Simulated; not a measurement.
# Si2HS at 6 levels of theory: results, times and hardware

Si2HS has 4 atoms, and is taken here with a charge of −1 and with spin multiplicity 1. A run at the CCSD(T)/def2-TZVPPD level (164 basis functions) finished in 14 s, on 2 threads of an Intel Xeon Platinum 8259CL (Cascade Lake). Every run below took under a minute.

Neighbour distances: Si–S 2.24 Å, Si–Si 2.25 Å, Si–H 1.74 Å. Single points, run with an electronic-structure code. Settings: def2-TZVPPD (164 functions). Each run used 2 threads of an Intel Xeon Platinum 8259CL (Cascade Lake).

| Method | Energy (hartree) | Correlation energy (hartree) | HOMO–LUMO gap (eV) | Wall time | Notes |
| --- | --- | --- | --- | --- | --- |
| PBE-D4 | −977.39387 | – | – | 1.8 s |  |
| r²SCAN-D4 | −977.76555 | – | – | 3.3 s |  |
| B3LYP-D4 | −977.90662 | – | – | 2.9 s |  |
| PBE0-D4 | −977.47051 | – | 3.28 | 2.8 s |  |
| ωB97M-V | −977.78640 | – | – | 7.5 s |  |
| CCSD(T) | −976.47453 | −0.47083 | – | 14 s | 15 frozen orbitals |

With matching settings and hardware, r²SCAN-D4 took about 1.8 times as long as PBE-D4, ωB97M-V about 4.2 times and CCSD(T) about 7.5 times.

The CCSD(T) run was launched with `dft run in.yaml --threads 2 --pin off --events-out ev --progress --plain --max-ram 4352MiB`.

Each time is the wall time of a single run on a shared host, where other jobs can slow it. The times of the program are those of a development build of December 2026. Unless noted, its times include a search for a lower state from other starts. The results hold for the settings shown, and need not be converged.
